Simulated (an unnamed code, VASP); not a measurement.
# What PBE and r²SCAN cost for Tl

The system is a crystal of composition Tl. A run at the r²SCAN level (1 atom, 12×12×12 k mesh) took 2.1 min in VASP, with 1 MPI rank on an AMD EPYC 9755. Every run below took under five minutes.

Cell: 1 atom, space group Fm-3m, edges of 3.437 Å, angles of 60°, 28.70 Å³ per atom. Single points, computed with VASP 6.6.1. Settings: plane waves to 520 eV with PAW (Tl_d); no spin polarisation.

| Method | k mesh | Gap (eV) | Pressure (GPa) | Wall time | Hardware | Notes |
| --- | --- | --- | --- | --- | --- | --- |
| PBE | 14×14×14 | none | 2.7 | 13 s | 1 MPI rank, Intel Xeon 6975P-C (Granite Rapids) | also fields on a grid |
| r²SCAN | 12×12×12 | none | 1.5 | 2.1 min | 1 MPI rank, AMD EPYC 9755 |  |

No cost ratio is given, since the runs differ in hardware and settings. The time of r²SCAN includes a first step with PBE, which took 19 s. A busy host probably lengthened the run of r²SCAN.

Starting cell: 1 atom, space group Fm-3m, edges of 3.189 Å, angles of 60°, 22.93 Å³ per atom. Relaxation of cell and atoms, computed with the unnamed code. Settings: plane waves to 500 eV with PAW; an 8×8×8 k mesh; no spin polarisation. r²SCAN result: relaxed volume 29.59 Å³/atom, no gap.

Each step of the r²SCAN (VASP) run was launched with `mpirun -np 1 vasp_std > vasp.out`.

Times are wall-clock times, each measured once on a host shared with other jobs, which makes it rough. The unnamed code was a development build of December 2026. The results hold for the settings shown, and need not be converged.
